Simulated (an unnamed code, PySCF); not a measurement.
C3H4FNOSi at 4 levels of theory: results, times and hardware

C3H4FNOSi (SMILES Fc1nc([SiH3])co1) has 11 atoms, and is taken here as neutral and with spin multiplicity 1. A run at the CCSD(T)/def2-SVP level (122 basis functions) finished in 9.3 s in the unnamed code, on 2 threads of an Intel Xeon 6975P-C (Granite Rapids).

Neighbour distances include: Si–C 1.87 Å, C–F 1.30 Å, C–O 1.34 to 1.38 Å, C–N 1.28 to 1.41 Å. Single points, run with the unnamed code. Each run used 2 threads of an Intel Xeon 6975P-C (Granite Rapids).

Method   Basis                       Energy (hartree)  Correlation energy (hartree)  Wall time  Notes
MP2      def2-TZVPP (284 functions)  −634.99180        −1.25704                      7.5 s      11 frozen orbitals
CCSD(T)  def2-SVP (122 functions)    −634.29903        −1.07676                      9.3 s      11 frozen orbitals

No cost ratio is given, since the runs differ in settings.

Another geometry was used too. Neighbour distances include: Si–C 1.88 Å, C–F 1.31 Å, C–O 1.33 to 1.36 Å, C–N 1.28 to 1.38 Å. NMR calculation with field gradients, computed with PySCF 2.14.0 (with in-house routines). Settings: pcSseg-1 (146 functions); density fitting; PBE0. Result: mean C shielding 35.3 ppm, mean H shielding 26.53 ppm, HOMO–LUMO gap 7.12 eV.

Neighbour distances include: Si–C 1.88 Å, C–F 1.31 Å, C–O 1.33 to 1.36 Å, C–N 1.28 to 1.38 Å. Single point, run with the unnamed code. Settings: def2-SVP (122 functions); no search from other starts. r²SCAN-D4 took 1.7 s on 2 threads of an Intel Xeon 6975P-C (Granite Rapids). Result: energy −635.45201 hartree, HOMO–LUMO gap 5.39 eV.

The CCSD(T)/def2-SVP run was launched with:
    dft run input.yaml --threads 2 --pin off --max-ram 5220MiB --events-out events.jsonl --progress --plain --runs-dir runs

Times are wall-clock times, each measured once on a shared host, where other jobs can slow it. The unnamed code was a development build of December 2026, and later builds may differ in speed. Unless noted, its times include a search for a lower state from other starts. Results belong to these settings; their convergence is not shown here.
